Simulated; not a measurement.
The cost of calculations on CH5BrGeSi

CH5BrGeSi (SMILES Br[SiH]1[CH2][GeH2]1) has 9 atoms, and is taken here as neutral and with spin multiplicity 1. A run at the CCSD(T)/def2-TZVPP level (239 basis functions) took 3.5 min, on 4 threads of an Arm Neoverse V2. Every run below took under five minutes.

Neighbour distances include: Si–Br 2.21 Å, Ge–Si 2.29 Å, Ge–C 2.02 Å, Si–C 1.86 Å. Single points, run with an electronic-structure code. Hardware for each run: 4 threads of an Arm Neoverse V2.

Method     Basis                       Energy (hartree)  Correlation energy (hartree)  HOMO–LUMO gap (eV)  Dipole (D)  Wall time  Notes
BLYP-D4    def2-TZVPP (239 functions)  −4981.86366       –                             4.12                –           2.5 s
revPBE-D4  def2-TZVPP (239 functions)  −4981.36849       –                             4.19                –           2.4 s
B97M-V     def2-TZVPP (239 functions)  −4980.88046       –                             4.64                –           12 s
r²SCAN-D4  def2-TZVPP (239 functions)  −4981.72937       –                             4.62                1.36        6.5 s      also forces
BHLYP-D4   def2-TZVPP (239 functions)  −4981.75283       –                             7.82                –           4.2 s
HSE06-D4   def2-TZVPP (239 functions)  −4981.07331       –                             5.23                –           4.3 s
PBE0-D4    def2-TZVPP (239 functions)  −4981.07793       –                             5.99                –           4.2 s
B2PLYP     def2-TZVPP (239 functions)  −4980.88453       –                             –                   –           7.0 s      24 frozen orbitals
MP2        def2-QZVPP (455 functions)  −4979.05151       −1.42626                      –                   –           25 s       24 frozen orbitals
RPA@PBE    def2-TZVPP (239 functions)  −4978.77823       −1.32315                      –                   –           5.5 s      24 frozen orbitals
CCSD(T)    def2-TZVPP (239 functions)  −4978.41411       −0.89060                      –                   –           3.5 min    24 frozen orbitals

On like hardware and at like settings, B2PLYP/def2-TZVPP took about 2.8 times as long as BLYP-D4/def2-TZVPP, RPA@PBE/def2-TZVPP about 2.2 times and CCSD(T)/def2-TZVPP about 86 times. No ratio to BLYP-D4/def2-TZVPP is drawn for r²SCAN-D4/def2-TZVPP or MP2/def2-QZVPP, since the runs differ in settings.

The CCSD(T)/def2-TZVPP run was launched with:
    dft run in.yaml --threads 4 --pin off --events-out ev --progress --plain --max-ram 10444MiB

Times are wall-clock times, each measured once on a shared host, where other jobs can slow it. The program was a development build of December 2026, and later builds may differ in speed. Unless noted, its times include a search for a lower state from other starts. Results belong to these settings; their convergence is not shown here.
